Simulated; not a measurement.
# Timings for BSiH3F: PBE, CCSD(T) and more

BSiH3F has 6 atoms, and is taken here with a charge of +1 and with spin multiplicity 1. A run at the CCSD(T)/def2-TZVPP level (146 basis functions) needed 13 s, on 2 threads of an Arm Neoverse V1.

Neighbour distances: B–Si 1.93 Å, B–F 1.58 Å, F–H 0.94 Å, B–H 1.19 to 1.32 Å. Single points, computed with an electronic-structure code. Settings: def2-TZVPP (146 functions). Hardware for each run: 2 threads of an Arm Neoverse V1.

| Method | Energy (hartree) | Correlation energy (hartree) | HOMO–LUMO gap (eV) | Wall time | Notes |
| --- | --- | --- | --- | --- | --- |
| PBE-D4 | −415.36703 | – | – | 1.3 s |  |
| r²SCAN-D4 | −415.55858 | – | – | 2.6 s |  |
| B3LYP-D4 | −415.68557 | – | – | 1.6 s |  |
| PBE0-D4 | −415.39766 | – | 3.53 | 1.4 s |  |
| ωB97M-V | −415.59427 | – | – | 6.0 s |  |
| CCSD(T) | −414.98805 | −0.50113 | – | 13 s | 7 frozen orbitals |

On like hardware and at like settings, r²SCAN-D4 took about 2.0 times as long as PBE-D4, ωB97M-V about 4.6 times and CCSD(T) about 9.9 times.

The CCSD(T) run was launched with `dft run in.yaml --threads 2 --pin off --events-out ev --progress --plain --max-ram 4352MiB`.

Times are wall-clock times, each measured once on a host shared with other jobs, which makes it rough. The program was a development build of December 2026, and later builds may differ in speed. Unless noted, its times include a search for a lower state from other starts. Results belong to these settings; their convergence is not shown here.
